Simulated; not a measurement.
# C2H5AlOSi at 11 levels of theory: results, times and hardware

C2H5AlOSi (SMILES C#C[SiH](O)[AlH2]) has 10 atoms, and is taken here as neutral and with spin multiplicity 1. A run at the CCSD(T)/def2-TZVPP level (247 basis functions) took 79 s, on 4 threads of an Arm Neoverse V2. Every run below took under five minutes.

Neighbour distances include: Al–Si 2.46 Å, Si–O 1.65 Å, Si–C 1.84 Å, C–C 1.21 Å. Single points, run with an electronic-structure code. Each one ran with 4 threads of an Arm Neoverse V2.

| Method | Basis | Energy (hartree) | Correlation energy (hartree) | HOMO–LUMO gap (eV) | Dipole (D) | Wall time | Notes |
| --- | --- | --- | --- | --- | --- | --- | --- |
| BLYP-D4 | def2-TZVPP (247 functions) | −686.38512 | – | 3.37 | – | 1.8 s |  |
| revPBE-D4 | def2-TZVPP (247 functions) | −686.26863 | – | 3.43 | – | 1.6 s |  |
| B97M-V | def2-TZVPP (247 functions) | −686.26091 | – | 3.67 | – | 8.0 s |  |
| r²SCAN-D4 | def2-TZVPP (247 functions) | −686.26915 | – | 3.83 | 1.17 | 3.9 s | also forces |
| HSE06-D4 | def2-TZVPP (247 functions) | −685.97512 | – | 4.45 | – | 2.5 s |  |
| PBE0-D4 | def2-TZVPP (247 functions) | −685.99616 | – | 5.21 | – | 2.3 s |  |
| r²SCAN0-D4 | def2-TZVPP (247 functions) | −686.23918 | – | 5.49 | – | 3.9 s |  |
| B2PLYP | def2-TZVPP (247 functions) | −686.05732 | – | – | – | 4.4 s | 13 frozen orbitals |
| MP2 | def2-QZVPP (461 functions) | −685.23156 | −0.78814 | – | – | 15 s | 13 frozen orbitals |
| RPA@PBE | def2-TZVPP (247 functions) | −685.59202 | −1.23232 | – | – | 3.9 s | 13 frozen orbitals |
| CCSD(T) | def2-TZVPP (247 functions) | −685.22704 | −0.80655 | – | – | 79 s | 13 frozen orbitals |

At the same numerical settings on the same kind of machine, B2PLYP/def2-TZVPP took about 2.5 times as long as BLYP-D4/def2-TZVPP, RPA@PBE/def2-TZVPP about 2.2 times and CCSD(T)/def2-TZVPP about 45 times. No ratio to BLYP-D4/def2-TZVPP is drawn for r²SCAN-D4/def2-TZVPP or MP2/def2-QZVPP, since the runs differ in settings.

The CCSD(T)/def2-TZVPP run was launched with `dft run in.yaml --threads 4 --pin off --events-out ev --progress --plain --max-ram 10444MiB`.

Each time is the wall time of a single run on a host shared with other jobs, which makes it rough. The program was a development build of December 2026, and later builds may differ in speed. Unless noted, its times include a search for a lower state from other starts. Results belong to these settings; their convergence is not shown here.
